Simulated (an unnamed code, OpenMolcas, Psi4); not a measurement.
# Timings for InSiH3OF: CCSD(T) and more

InSiH3OF (SMILES [F][In][O][SiH3]) has 7 atoms, and is taken here as neutral and with spin multiplicity 2. A run at the CCSD(T)/def2-TZVPP level (196 basis functions) needed 5.6 min in the unnamed code, on 4 threads of an Arm Neoverse V1.

Neighbour distances: In–F 1.96 Å, In–O 1.99 Å, Si–O 1.64 Å, Si–H 1.49 Å. Single points, run with the unnamed code. Settings: unrestricted; core potential. Each one ran with 4 threads of an Arm Neoverse V1.

| Method | Basis | Energy (hartree) | Correlation energy (hartree) | Dipole (D) | Wall time | Notes |
| --- | --- | --- | --- | --- | --- | --- |
| LDA | def2-TZVPP (196 functions) | −653.97466 | – | – | 1.9 s |  |
| BLYP-D4 | def2-TZVPP (196 functions) | −656.60074 | – | – | 3.9 s |  |
| B97M-V | def2-TZVPP (196 functions) | −656.51587 | – | – | 14 s |  |
| r²SCAN-D4 | def2-TZVPP (196 functions) | −656.61943 | – | 2.84 | 6.5 s | also forces |
| CAM-B3LYP-D4 | def2-TZVPP (196 functions) | −656.59532 | – | – | 4.7 s |  |
| HSE06-D4 | def2-TZVPP (196 functions) | −656.33425 | – | – | 4.3 s |  |
| PBE0-D4 | def2-TZVPP (196 functions) | −656.34981 | – | – | 3.9 s |  |
| PBE-QIDH | def2-TZVPP (196 functions) | −656.03538 | – | – | 6.0 s | 11 frozen orbitals |
| MP2 | def2-QZVPP (356 functions) | −655.49694 | −1.11557 | – | 26 s | 11 frozen orbitals |
| RPA@PBE | def2-TZVPP (196 functions) | −655.63870 | −1.35737 | – | 9.0 s | 11 frozen orbitals |
| CCSD(T) | def2-TZVPP (196 functions) | −655.27610 | −0.91488 | – | 5.6 min | 11 frozen orbitals |

No ratio to LDA/def2-TZVPP is drawn for the higher levels, because of different settings or searches for a lower state.

Neighbour distances: In–F 1.96 Å, In–O 1.99 Å, Si–O 1.64 Å, Si–H 1.49 Å. Single points, computed with Psi4 1.11. Settings: def2-SVP (87 functions); unrestricted; core potential.

| Method | Energy (hartree) | Correlation energy (hartree) | Dipole (D) | Notes |
| --- | --- | --- | --- | --- |
| PBE | −655.97858 | – | 2.35 |  |
| M06-L | −656.43243 | – | 2.76 |  |
| HF | −654.01802 | – | 3.25 | also forces |
| B3LYP | −656.39545 | – | 2.64 |  |
| B2PLYP | −655.76890 | – | – | 11 frozen orbitals; density fitting for correlation |
| MP2 | −654.55834 | −0.54032 | – | 11 frozen orbitals |
| MP3 | −654.56733 | −0.54931 | – | 11 frozen orbitals |
| CCSD | −654.58464 | −0.56663 | – | 11 frozen orbitals |

No ratio to PBE is drawn for the higher levels, since the runs differ in hardware or settings. MP2 gives 95 % of the correlation energy of CCSD.

The geometry is the same as just above. Single points, run with OpenMolcas 26.06. Settings: def2-SVP (87 functions); unrestricted; core potential. Hardware for each run: 1 thread of an Intel Xeon Platinum 8375C (Ice Lake).

| Method | Energy (hartree) | Dipole (D) | Notes |
| --- | --- | --- | --- |
| PBE | −655.97858 | 2.35 | also forces |
| r²SCAN | −656.27411 | 2.62 |  |
| HF | −654.01802 | 3.25 | also forces |
| B3LYP | −656.39545 | 2.64 | also forces |

The CCSD(T)/def2-TZVPP run was launched with `dft run in.yaml --threads 4 --pin off --events-out ev --progress --plain --max-ram 10444MiB`.

Each time is the wall time of a single run on a shared host, where other jobs can slow it. The unnamed code was a development build of December 2026, and later builds may differ in speed. Unless noted, its times include a search for a lower state from other starts. Results belong to these settings; their convergence is not shown here.
